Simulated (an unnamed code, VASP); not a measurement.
# TiSi2 at 4 levels of theory: results, times and hardware

The system is a crystal of composition TiSi2. A run at the HSE06 level (6 atoms, 6×6×6 k mesh) finished in 3.8 min in the unnamed code, on one NVIDIA H100 GPU and 2 threads of an AMD EPYC 7R13 (Zen 3).

Cell: 6 atoms, space group Fddd, edges of 5.927, 4.887 and 4.761 Å, angles of 75.8°, 53.1° and 51.1°, 13.98 Å³ per atom. Single points with forces and stress, run with the unnamed code. Settings: a 6×6×6 k mesh; no spin polarisation.

| Method | Basis | Gap (eV) | Pressure (GPa) | Largest force (eV/Å) | Wall time | Hardware | Notes |
| --- | --- | --- | --- | --- | --- | --- | --- |
| PBE | PAW, 420 eV | none | 2.1 | 0.073 | 1.7 s | 4 threads, Arm Neoverse V2 |  |
| r²SCAN | PAW, 600 eV | none | −0.2 | 0.041 | 9.4 s | 4 threads, Arm Neoverse N1 |  |
| HSE06 | PAW, 420 eV | none | −1.4 | 0.122 | 3.8 min | 1 × NVIDIA H100 + 2 threads, AMD EPYC 7R13 (Zen 3) | also bands on a path and fields on a grid |
| PBE0 | PAW, 420 eV | none | −2.0 | 0.150 | 74 s | 1 × NVIDIA H100 + 2 threads, AMD EPYC 7R13 (Zen 3) |  |

No ratio to PBE is drawn for r²SCAN, HSE06 or PBE0, since the runs differ in hardware and settings.

The starting cell is the same as above. Relaxations of cell and atoms, run with VASP 6.6.1. Settings: plane waves to 600 eV with PAW (Si, Ti_sv); a 5×5×5 k mesh; no spin polarisation. Each one ran with 1 MPI rank on an Intel Xeon 6975P-C (Granite Rapids).

| Method | Relaxed volume (Å³/atom) | Gap (eV) |
| --- | --- | --- |
| PBE | 14.16 | none |
| r²SCAN | 13.98 | none |

The cell relaxes to 13.98 Å³ per atom with r²SCAN, against 14.16 with PBE.

The r²SCAN (VASP) run was launched with `mpirun -np 1 vasp_std > vasp.out`.

Times are wall-clock times, each measured once on a host shared with other jobs, which makes it rough. Other jobs may have used the GPU too. The times of the unnamed code are those of a development build of December 2026. The results hold for the settings shown, and need not be converged.
